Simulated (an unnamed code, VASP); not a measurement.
# BeSc2Te4: PBEsol and r²SCAN

The system is a crystal of composition BeSc2Te4. A relaxation of cell and atoms at the r²SCAN+rVV10 level (7 atoms, 4×4×6 k mesh) took 2.4 min in the unnamed code, on 4 threads of an Arm Neoverse V1.

Starting cell: 7 atoms, space group C2/m, edges of 7.664, 7.664 and 4.078 Å, angles of 95.2°, 95.2° and 56.5°, 28.37 Å³ per atom. Relaxation of cell and atoms, run with the unnamed code. Further output: fields on a grid. Settings: plane waves to 500 eV with PAW; a 4×4×6 k mesh; no spin polarisation. r²SCAN+rVV10 took 2.4 min on 4 threads of an Arm Neoverse V1. Result: relaxed volume 29.13 Å³/atom, gap 0.03 eV.

The cell is the same as at the start above. Single point with forces and stress, computed with VASP 6.6.1. Settings: plane waves to 600 eV with PAW (Be, Sc_sv, Te); a 4×4×4 k mesh; no spin polarisation; PBEsol. Result: no gap, pressure 0.2 GPa, largest force 0.009 eV/Å.

The r²SCAN+rVV10 run was launched with `dft run input.yaml --threads 4 --pin off --max-ram 4608MiB --backend cpu --events-out ev --progress --plain --runs-dir out`.

Times are wall-clock times, each measured once on a shared host, where other jobs can slow it. The times of the unnamed code are those of a development build of December 2026. Gaps are read on the k mesh, which can miss the band edges. The results hold for the settings shown, and need not be converged.
